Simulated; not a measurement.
# Timings for C3H15Si3Sm: PBE, RPA@PBE and more

C3H15Si3Sm has 22 atoms, and is taken here as neutral and with spin multiplicity 6, which need not be its ground state. A run at the RPA@PBE/def2-SVP level (249 basis functions) needed 15 s, on 4 threads of an AMD EPYC 9R45 (Zen 5), building on an earlier run. Every run below took under five minutes.

Neighbour distances include: Sm–Si 3.12 to 3.61 Å, Sm–C 2.40 to 2.47 Å, Si–C 1.83 to 1.86 Å, Sm–H 2.46 to 2.47 Å. Single points, computed with an electronic-structure code. Settings: unrestricted; no search from other starts; core potential; started from an earlier run. Each one ran with 4 threads of an AMD EPYC 9R45 (Zen 5).

| Method | Basis | Energy (hartree) | Correlation energy (hartree) | Dipole (D) | Wall time | Notes |
| --- | --- | --- | --- | --- | --- | --- |
| PBE-D4 | def2-SVP (249 functions) | −1648.79375 | – | – | 14 s |  |
| r²SCAN-D4 | def2-TZVP (387 functions) | −1649.72377 | – | 1.77 | 92 s | also forces |
| PBE0-D4 | def2-SVP (249 functions) | −1648.83798 | – | – | 39 s |  |
| MP2 | def2-SVP (249 functions) | −1646.40777 | −1.59038 | – | 39 s | 22 frozen orbitals |
| RPA@PBE | def2-SVP (249 functions) | −1647.22011 | −2.62548 | – | 15 s | 22 frozen orbitals |

No ratio to PBE-D4/def2-SVP is drawn for the higher levels, because of different settings or a start from an earlier run. ⟨S²⟩ of the unrestricted determinant reaches 9.07, against 8.75 for a pure spin state.

The RPA@PBE/def2-SVP run was launched with `dft run in.yaml --threads 4 --pin off --events-out ev --progress --plain --max-ram 6963MiB`.

Each time is the wall time of a single run on a host shared with other jobs, which makes it rough. The times of the program are those of a development build of December 2026. The results hold for the settings shown, and need not be converged.
